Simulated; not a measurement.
How long does CCSD(T) take for C2H6CuS2?

C2H6CuS2 has 11 atoms, and is taken here with a charge of −1 and with spin multiplicity 1. A run at the CCSD(T)/def2-SVPD level (176 basis functions) took 60 s, on 4 threads of an Arm Neoverse V2, building on an earlier run. Every run below took under five minutes.

Neighbour distances: Cu–S 2.19 Å, C–S 1.85 Å, C–H 1.11 Å. Single points, run with an electronic-structure code. Settings: no search from other starts. Each run used 4 threads of an Arm Neoverse V2.

Method     Basis                       Energy (hartree)  Correlation energy (hartree)  HOMO–LUMO gap (eV)  Wall time  Notes
PBE-D4     def2-TZVPD (268 functions)  −2516.24266       –                             2.45                5.0 s      started from an earlier run; also forces
B97M-V     def2-TZVPD (268 functions)  −2516.38307       –                             2.76                18 s       started from an earlier run
r²SCAN-D4  def2-TZVPD (268 functions)  −2516.81264       –                             3.04                8.5 s      started from an earlier run
HF         STO-3G (52 functions)       −2484.89195       –                             7.55                0.55 s
B3LYP-D4   def2-TZVPD (268 functions)  −2517.03396       –                             3.87                7.5 s      started from an earlier run
PBE0-D4    def2-TZVPD (268 functions)  −2516.30972       –                             4.30                7.0 s      started from an earlier run
ωB97X-V    def2-TZVPD (268 functions)  −2516.61790       –                             7.74                17 s       started from an earlier run
MP2        def2-TZVPD (268 functions)  −2514.53916       −1.16784                      –                   7.5 s      21 frozen orbitals; started from an earlier run
RPA@PBE    def2-TZVPD (268 functions)  −2515.02845       −1.75238                      –                   11 s       21 frozen orbitals; started from an earlier run
CCSD(T)    def2-SVPD (176 functions)   −2513.79788       −0.99487                      –                   60 s       21 frozen orbitals; started from an earlier run

No ratio to PBE-D4/def2-TZVPD is drawn for the higher levels, since the runs differ in settings. The highest filled level lies above zero in at least one run, where the extra charge is then held only by the finite basis.

The CCSD(T)/def2-SVPD run was launched with:
    dft run in.yaml --threads 4 --pin off --events-out ev --progress --plain --max-ram 4787MiB

Times are wall-clock times, each measured once on a shared host, where other jobs can slow it. The times of the program are those of a development build of December 2026. The results hold for the settings shown, and need not be converged.
